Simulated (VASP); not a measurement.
# How long does r²SCAN take for RbFe2Si2?

The system is a crystal of composition RbFe2Si2. A run at the r²SCAN level (10 atoms, 8×8×3 k mesh) took 31 min in VASP, with 1 MPI rank on an AMD EPYC (Zen 5).

Cell: 10 atoms, space group Cmcm, edges of 4.342, 4.342 and 11.686 Å, angles of 90°, 90° and 78.9°, 21.62 Å³ per atom. Single points with forces, stress and fields on a grid, computed with VASP 6.6.1.
- LDA (plane waves to 600 eV with PAW (Fe, Rb_sv, Si); 4×4×2 mesh; spin-polarised; also populations): 7.7 min with 1 MPI rank on an Intel Xeon; no gap, pressure −7.8 GPa, largest force 1.165 eV/Å, net moment 6.82 μB
- r²SCAN (plane waves to 660 eV with PAW (Fe, Rb_sv, Si); 8×8×3 mesh; no spin polarisation): 31 min with 1 MPI rank on an AMD EPYC (Zen 5); no gap, pressure −7.1 GPa, largest force 1.547 eV/Å

No ratio is drawn from the two times, since the runs differ in hardware and settings. The forces show that the atoms are well away from equilibrium. The time of r²SCAN includes a first step with PBE, which took 7.9 min.

Each step of the r²SCAN run was launched with `mpirun -np 1 vasp_std > vasp.out`.

Times are wall-clock times, each measured once on a host shared with other jobs, which makes it rough. The results hold for the settings shown, and need not be converged.
